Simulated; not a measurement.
# How long does r²SCAN take for CoSb2O4?

The system is a crystal of composition CoSb2O4. A run at the r²SCAN level (7 atoms, 8×8×8 k mesh) took 6.9 min, on 1 thread of an Arm Neoverse V1. Every run below took under ten minutes.

Cell: 7 atoms, space group Fmmm, edges of 6.302, 6.114 and 4.530 Å, angles of 70.8°, 66.4° and 42.8°, 15.49 Å³ per atom. Single points with forces, stress and populations, computed with an electronic-structure code. Settings: an 8×8×8 k mesh; spin-polarised. Each one ran with 1 thread of an Arm Neoverse V1.

| Method | Basis | Gap (eV) | Pressure (GPa) | Net moment (μB) | Wall time | Notes |
| --- | --- | --- | --- | --- | --- | --- |
| PBE | PAW, 420 eV | none | 0.0 | 1.40 | 4.1 min | started from an earlier run; also bands on a path, DOS, Bader charges and fields on a grid |
| r²SCAN | PAW, 500 eV | none | −2.3 | 1.85 | 6.9 min |  |

No ratio is drawn from the two times, since the runs differ in settings.

The r²SCAN run was launched with `dft run input.yaml --threads 1 --pin off --max-ram 2560MiB --backend cpu --events-out ev --progress --plain --runs-dir out`.

Times are wall-clock times, each measured once on a host shared with other jobs, which makes it rough. The times of the program are those of a development build of December 2026. With spin, its times can include a search for a lower state. Some runs may not have reached the lowest state. Results belong to these settings; their convergence is not shown here.
